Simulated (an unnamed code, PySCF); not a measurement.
# Timings for C4H11B2N: r²SCAN, CCSD(T) and more

C4H11B2N (SMILES CB1CCB(C)N1) has 18 atoms, and is taken here as neutral and with spin multiplicity 1. A run at the CCSD(T)/def2-SVP level (153 basis functions) took 36 s in the unnamed code, on 4 threads of an Arm Neoverse V1.

Neighbour distances include: C–C 1.56 Å, B–N 1.44 Å, B–C 1.58 to 1.59 Å, N–H 1.02 Å. Single points, computed with the unnamed code. Each run used 4 threads of an Arm Neoverse V1.
- MP2 (def2-TZVPP, 371 functions; 7 frozen orbitals): 9.0 s; energy −263.00128 hartree, correlation energy −1.09271 hartree
- CCSD(T) (def2-SVP, 153 functions; 7 frozen orbitals): 36 s; energy −262.62829 hartree, correlation energy −1.00121 hartree

No cost ratio is given, since the runs differ in settings.

Another geometry was used too. Neighbour distances include: B–N 1.41 Å, C–C 1.55 Å, B–C 1.58 to 1.59 Å, N–H 1.01 Å. NMR calculation with field gradients, computed with PySCF 2.14.0 (with in-house routines). Settings: pcSseg-1 (174 functions); density fitting; PBE0. Result: mean C shielding 174.3 ppm, mean H shielding 30.38 ppm, HOMO–LUMO gap 7.94 eV.

Another geometry was used too. Neighbour distances include: C–C 1.55 Å, B–N 1.41 to 1.42 Å, B–C 1.58 to 1.59 Å, N–H 1.01 Å. Single point, run with the unnamed code. Settings: def2-SVP (153 functions); no search from other starts. r²SCAN-D4 took 2.0 s on 4 threads of an Arm Neoverse V1. Result: energy −263.25613 hartree.

The CCSD(T)/def2-SVP run was launched with `dft run input.yaml --threads 4 --pin off --max-ram 7830MiB --events-out events.jsonl --progress --plain --runs-dir runs`.

Each time is the wall time of a single run on a shared host, where other jobs can slow it. The unnamed code was a development build of December 2026, and later builds may differ in speed. Unless noted, its times include a search for a lower state from other starts. Results belong to these settings; their convergence is not shown here.
